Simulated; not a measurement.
# CHFO: results and run times by method

CHFO (SMILES F.[C-]#[O+]) has 4 atoms, and is taken here as neutral and with spin multiplicity 1. A geometry optimisation at the MP2/def2-TZVPP level (107 basis functions) took 6.1 s, on 2 threads of an Arm Neoverse V2. Every run below took under five minutes.

Neighbour distances at the start: C–O 1.12 Å, F–H 0.92 Å. No bond of normal length joins HF and CO, which come within 2.06 Å. Geometry optimisations, computed with an electronic-structure code.
- PBE-D4 (def2-TZVPP, 107 functions): 7.3 s on 2 threads of an Intel Xeon at 2.5 GHz (Skylake/Cascade Lake); energy −213.63147 hartree, dipole 2.10 D
- r²SCAN-D4 (def2-TZVPP, 107 functions): 10 s on 2 threads of an Intel Xeon at 2.5 GHz (Skylake/Cascade Lake); energy −213.74806 hartree, dipole 2.13 D
- B3LYP-D4 (def2-TZVPP, 107 functions): 6.9 s on 2 threads of an Intel Xeon at 2.5 GHz (Skylake/Cascade Lake); energy −213.85919 hartree, dipole 2.23 D
- B2PLYP (def2-TZVPP, 107 functions; 3 frozen orbitals): 26 s on 2 threads of an Intel Xeon at 2.5 GHz (Skylake/Cascade Lake); energy −213.72901 hartree
- MP2 (def2-TZVPP, 107 functions; 3 frozen orbitals): 6.1 s on 2 threads of an Arm Neoverse V2; energy −213.47675 hartree, correlation energy −0.62467 hartree
- CCSD(T) (cc-pV(T+d)Z; 3 frozen orbitals): 4.5 min on 4 threads of an AMD EPYC (Zen 3); energy −213.49709 hartree, correlation energy −0.65701 hartree

No ratio to PBE-D4/def2-TZVPP is drawn for the higher levels, because of different hardware or settings or possibly different numbers of steps.

The MP2/def2-TZVPP run was launched with `dft run input.yaml --threads 2 --pin off --max-ram 5120MiB --backend cpu --events-out ev --progress --plain --runs-dir out`.

Each time is the wall time of a single run on a shared host, where other jobs can slow it. The program was a development build of December 2026, and later builds may differ in speed. Unless noted, its times include a search for a lower state from other starts. The results hold for the settings shown, and need not be converged.
